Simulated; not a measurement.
# How long does PBE0 take for C2H2Li?

C2H2Li (SMILES [LiH][C][CH]) has 5 atoms, and is taken here as neutral and with spin multiplicity 2. A run at the PBE0/def2-TZVPD level (109 basis functions) took 5.7 s, on 2 threads of an Intel Xeon at 2.5 GHz (Skylake/Cascade Lake). Every run below took under ten seconds.

Neighbour distances: C–C 1.20 Å, Li–C 1.99 Å, C–H 1.06 Å, Li–H 1.50 Å. Single points, run with an electronic-structure code. Settings: unrestricted. Each run used 1 thread of an Arm Neoverse V2.

| Method | Basis | Energy (hartree) | Wall time | Notes |
| --- | --- | --- | --- | --- |
| r²SCAN-D4 | def2-SVP (47 functions) | −84.63565 | 2.0 s | no search from other starts |
| HF | STO-3G (17 functions) | −83.08150 | 0.22 s |  |

No ratio is drawn from the two times, since the runs differ in settings. ⟨S²⟩ of the unrestricted determinant reaches 0.92, against 0.75 for a pure spin state.

Another geometry was used too. Neighbour distances: C–C 1.23 Å, Li–C 2.02 Å, C–H 1.07 Å, Li–H 1.72 Å. Single point, computed with an electronic-structure code. Settings: def2-TZVPD (109 functions); unrestricted. PBE0 took 5.7 s on 2 threads of an Intel Xeon at 2.5 GHz (Skylake/Cascade Lake). Result: energy −84.66065 hartree.

The PBE0/def2-TZVPD run was launched with `dft run input.yaml --threads 2 --pin off --max-ram 4350MiB --events-out events.jsonl --progress --plain --runs-dir runs`.

Each time is the wall time of a single run on a shared host, where other jobs can slow it. The program was a development build of December 2026, and later builds may differ in speed. Unless noted, its times include a search for a lower state from other starts. The results hold for the settings shown, and need not be converged.
